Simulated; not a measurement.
# The cost of calculations on SiHSCl

SiHSCl has 4 atoms, and is taken here with a charge of +1 and with spin multiplicity 2. A run at the CCSD(T)/def2-TZVPP level (140 basis functions) took 3.9 s, on 4 threads of an AMD EPYC 9R45 (Zen 5). Every run below took under ten seconds.

Neighbour distances: Si–Cl 2.09 Å, Si–S 2.13 Å, S–H 1.35 Å. Single points, computed with an electronic-structure code. Settings: unrestricted. Each one ran with 4 threads of an AMD EPYC 9R45 (Zen 5).

| Method | Basis | Energy (hartree) | Correlation energy (hartree) | Wall time | Notes |
| --- | --- | --- | --- | --- | --- |
| PBE-D4 | def2-TZVPP (140 functions) | −1147.73712 | – | 1.2 s |  |
| r²SCAN-D4 | def2-TZVPP (140 functions) | −1148.14988 | – | 1.9 s |  |
| B3LYP-D4 | def2-TZVPP (140 functions) | −1148.28796 | – | 0.85 s |  |
| PBE0-D4 | def2-TZVPP (140 functions) | −1147.82205 | – | 0.90 s |  |
| ωB97M-V | def2-TZVPP (140 functions) | −1148.16668 | – | 1.9 s |  |
| B2PLYP | def2-TZVPP (140 functions) | −1147.85446 | – | 1.1 s | 15 frozen orbitals |
| MP2 | def2-QZVPP (240 functions) | −1146.82457 | −0.47750 | 4.6 s | 15 frozen orbitals |
| CCSD(T) | def2-TZVPP (140 functions) | −1146.81744 | −0.50285 | 3.9 s | 15 frozen orbitals |

No ratio to PBE-D4/def2-TZVPP is drawn for the higher levels, because of different settings or searches for a lower state.

The CCSD(T)/def2-TZVPP run was launched with `dft run in.yaml --threads 4 --pin off --events-out ev --progress --plain --max-ram 10444MiB`.

Each time is the wall time of a single run on a shared host, where other jobs can slow it. The times of the program are those of a development build of December 2026. Unless noted, its times include a search for a lower state from other starts. The results hold for the settings shown, and need not be converged.
